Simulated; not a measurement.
How long does RPA@PBE take for Ir3O5?

Ir3O5 has 8 atoms, and is taken here as neutral and with spin multiplicity 2. A run at the RPA@PBE/def2-TZVP level (275 basis functions) finished in 25 s, on 4 threads of an AMD EPYC 7B13 (Zen 3), building on an earlier run.

Neighbour distances: Ir–Ir 2.33 to 2.60 Å, Ir–O 1.70 to 1.90 Å, O–O 1.24 Å. Single points, computed with an electronic-structure code. Settings: def2-TZVP (275 functions); unrestricted; no search from other starts; core potential; started from an earlier run. Each run used 4 threads of an AMD EPYC 7B13 (Zen 3).

Method      Energy (hartree)  Correlation energy (hartree)  Dipole (D)  Wall time  Notes
LDA         −686.25373        –                             –           11 s
PBE-D4      −689.08601        –                             1.31        11 s       also forces
r²SCAN-D4   −689.22342        –                             –           21 s
HSE06-D4    −688.73930        –                             –           25 s
PBE0-D4     −688.75198        –                             –           29 s
r²SCANh-D4  −689.06793        –                             –           37 s
MP2         −687.04269        −2.53731                      –           52 s       5 frozen orbitals
RPA@PBE     −687.99610        −3.88558                      –           25 s       5 frozen orbitals

No ratio to PBE-D4 is drawn for the higher levels, since the runs differ in settings. ⟨S²⟩ of the unrestricted determinant reaches 4.60, against 0.75 for a pure spin state.

The RPA@PBE run was launched with:
    dft run in.yaml --threads 4 --pin off --events-out ev --progress --plain --max-ram 4787MiB

Times are wall-clock times, each measured once on a shared host, where other jobs can slow it. The times of the program are those of a development build of December 2026. The results hold for the settings shown, and need not be converged.
